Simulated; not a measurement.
# Timings for Cd2Te2: PBE, CCSD(T) and more

Cd2Te2 has 4 atoms, and is taken here as neutral and with spin multiplicity 1. A run at the CCSD(T)/def2-SVP level (114 basis functions) needed 37 s, on 4 threads of an Arm Neoverse V2, building on an earlier run.

Neighbour distances: Cd–Te 2.74 Å, Cd–Cd 2.85 Å. Single points, run with an electronic-structure code. Settings: no search from other starts; core potential; started from an earlier run. Each one ran with 4 threads of an Arm Neoverse V2.

| Method | Basis | Energy (hartree) | Correlation energy (hartree) | HOMO–LUMO gap (eV) | Wall time | Notes |
| --- | --- | --- | --- | --- | --- | --- |
| BLYP-D4 | def2-TZVP (180 functions) | −871.52967 | – | 1.11 | 2.6 s |  |
| PBE-D4 | def2-TZVP (180 functions) | −871.70651 | – | 1.23 | 2.2 s |  |
| r²SCAN-D4 | def2-TZVP (180 functions) | −872.02902 | – | 1.54 | 5.5 s |  |
| CAM-B3LYP-D4 | def2-TZVP (180 functions) | −871.62240 | – | 4.60 | 4.1 s |  |
| HSE06-D4 | def2-TZVP (180 functions) | −871.71485 | – | 2.03 | 3.9 s |  |
| r²SCANh-D4 | def2-TZVP (180 functions) | −871.97657 | – | 2.10 | 6.5 s |  |
| PBE-QIDH | def2-TZVP (180 functions) | −871.14392 | – | – | 7.5 s | 8 frozen orbitals |
| MP2 | def2-TZVP (180 functions) | −869.76976 | −1.91541 | – | 3.8 s | 8 frozen orbitals |
| RPA@PBE | def2-TZVP (180 functions) | −870.21555 | −2.43825 | – | 7.5 s | 8 frozen orbitals |
| CCSD(T) | def2-SVP (114 functions) | −868.73854 | −0.97884 | – | 37 s | 8 frozen orbitals |

No ratio to PBE-D4/def2-TZVP is drawn for the higher levels, because of different settings or a start from an earlier run.

The CCSD(T)/def2-SVP run was launched with `dft run in.yaml --threads 4 --pin off --events-out ev --progress --plain --max-ram 3916MiB`.

Each time is the wall time of a single run on a host shared with other jobs, which makes it rough. The times of the program are those of a development build of December 2026. Results belong to these settings; their convergence is not shown here.
